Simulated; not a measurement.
# AlSi2H7O3 at 3 levels of theory: results, times and hardware

AlSi2H7O3 (SMILES O[SiH2][O][AlH][O][SiH3]) has 13 atoms, and is taken here as neutral and with spin multiplicity 1. A run at the CCSD(T)/def2-SVP level (131 basis functions) took 30 s, on 2 threads of an Arm Neoverse V1. Every run below took under a minute.

Neighbour distances include: Si–O 1.65 to 1.66 Å, Al–O 1.70 Å, Si–H 1.48 to 1.50 Å, Al–H 1.56 Å. Single points, computed with an electronic-structure code. Each run used 2 threads of an Arm Neoverse V1.

| Method | Basis | Energy (hartree) | Correlation energy (hartree) | Wall time | Notes |
| --- | --- | --- | --- | --- | --- |
| MP2 | def2-TZVPP (317 functions) | −1049.89372 | −1.03446 | 15 s | 18 frozen orbitals |
| CCSD(T) | def2-SVP (131 functions) | −1049.14476 | −0.88076 | 30 s | 18 frozen orbitals |

No cost ratio is given, since the runs differ in settings.

Another geometry was used too. Neighbour distances include: Si–O 1.62 to 1.64 Å, Al–O 1.67 to 1.68 Å, Si–H 1.45 to 1.47 Å, Al–H 1.50 Å. Single point, run with an electronic-structure code. Settings: def2-SVP (131 functions); no search from other starts. r²SCAN-D4 took 3.9 s on 2 threads of an Arm Neoverse V1. Result: energy −1050.89158 hartree, HOMO–LUMO gap 6.66 eV.

The CCSD(T)/def2-SVP run was launched with `dft run input.yaml --threads 2 --pin off --max-ram 6090MiB --events-out events.jsonl --progress --plain --runs-dir runs`.

Times are wall-clock times, each measured once on a host shared with other jobs, which makes it rough. The program was a development build of December 2026, and later builds may differ in speed. Unless noted, its times include a search for a lower state from other starts. Results belong to these settings; their convergence is not shown here.
